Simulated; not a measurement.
# The cost of calculations on C2H7BMg

C2H7BMg has 11 atoms, and is taken here as neutral and with spin multiplicity 1. A run at the r²SCAN-D4/def2-SVP level (95 basis functions) took 2.0 s, on 2 threads of an Arm Neoverse V1. Every run below took under ten seconds.

Neighbour distances include: Mg–C 2.11 to 2.65 Å, C–C 1.55 Å, B–C 1.54 Å, Mg–H 1.65 Å. Single points, run with an electronic-structure code. Hardware for each run: 2 threads of an Arm Neoverse V1.

| Method | Basis | Energy (hartree) | Wall time | Notes |
| --- | --- | --- | --- | --- |
| r²SCAN-D4 | def2-SVP (95 functions) | −305.03826 | 2.0 s | no search from other starts |
| HF | STO-3G (31 functions) | −300.30835 | 0.12 s |  |

No cost ratio is given, since the runs differ in settings.

The r²SCAN-D4/def2-SVP run was launched with `dft run input.yaml --threads 2 --pin off --max-ram 4350MiB --events-out events.jsonl --progress --plain --runs-dir runs`.

Each time is the wall time of a single run on a shared host, where other jobs can slow it. The times of the program are those of a development build of December 2026. Unless noted, its times include a search for a lower state from other starts. The results hold for the settings shown, and need not be converged.
